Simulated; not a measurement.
The cost of calculations on C8H18GeN2

C8H18GeN2 has 29 atoms, and is taken here with a charge of +1 and with spin multiplicity 2. A run at the PBE0-D4/def2-TZVP level (466 basis functions) needed 9.5 s, on one NVIDIA H100 GPU and 2 threads of an AMD EPYC 7R13 (Zen 3). Every run below took under ten seconds.

Neighbour distances include: Ge–N 1.85 to 1.87 Å, Ge–C 1.95 to 1.96 Å, C–N 1.45 Å, C–C 1.35 Å. Single points, run with an electronic-structure code. Settings: def2-TZVP (466 functions); unrestricted; no search from other starts; density fitting. Each one ran with one NVIDIA H100 GPU and 2 threads of an AMD EPYC 7R13 (Zen 3).

Method   Energy (hartree)  Wall time  Notes
PBE-D4   −2501.17434       7.5 s      started from an earlier run
PBE0-D4  −2501.26403       9.5 s

No ratio is drawn from the two times, since the runs differ in settings.

The PBE0-D4 run was launched with:
    dft run in.yaml --threads 2 --pin off --events-out ev --progress --plain --max-ram 32768MiB --backend cuda --devices 0, --max-vram 18GiB

Times are wall-clock times, each measured once on a host shared with other jobs, which makes it rough. Other jobs may have used the GPU too. The times of the program are those of a development build of December 2026. The results hold for the settings shown, and need not be converged.
